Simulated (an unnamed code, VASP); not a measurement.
Ge10Si10 at 3 levels of theory: results, times and hardware

The system is an interface cell of composition Ge10Si10. A run at the HSE06 level (20 atoms, 4×4×1 k mesh) needed 30 s in the unnamed code, on one NVIDIA H100 GPU and 4 threads of an AMD EPYC 7R13 (Zen 3).

Cell: 20 atoms, edges of 4.013, 4.013 and 27.125 Å, angles of 90°. Single points with forces, populations and analysis of states, run with the unnamed code. Settings: a 4×4×1 k mesh; no spin polarisation. Each run used one NVIDIA H100 GPU and 4 threads of an AMD EPYC 7R13 (Zen 3).

Method  Basis        Gap (eV)  Largest force (eV/Å)  Wall time
r²SCAN  PAW, 500 eV  0.02      0.043                 9.0 s
HSE06   PAW, 420 eV  0.25      0.031                 30 s

No ratio is drawn from the two times, since the runs differ in settings.

The cell is the same as above. Single points with forces and stress, run with VASP 6.6.1. Settings: no spin polarisation. Each run used 1 MPI rank on an AMD EPYC (Zen 5).

Method  Basis                   k mesh  Gap (eV)  Largest force (eV/Å)
PBEsol  PAW (Ge_d, Si), 410 eV  6×6×1   0.01      0.012
r²SCAN  PAW (Ge_d, Si), 450 eV  4×4×1   0.02      0.028

r²SCAN includes a first step with PBE.

The HSE06 run was launched with:
    dft run in.yaml --threads 4 --pin off --max-ram 42750MiB --runs-dir r --events-out ev --progress --plain --backend cuda --devices 0, --max-vram 37GiB

Times are wall-clock times, each measured once on a shared host, where other jobs can slow it. Other jobs may have used the GPU too. The unnamed code was a development build of December 2026, and later builds may differ in speed. Gaps lie between the cell's highest filled and lowest empty level on the k mesh. The results hold for the settings shown, and need not be converged.
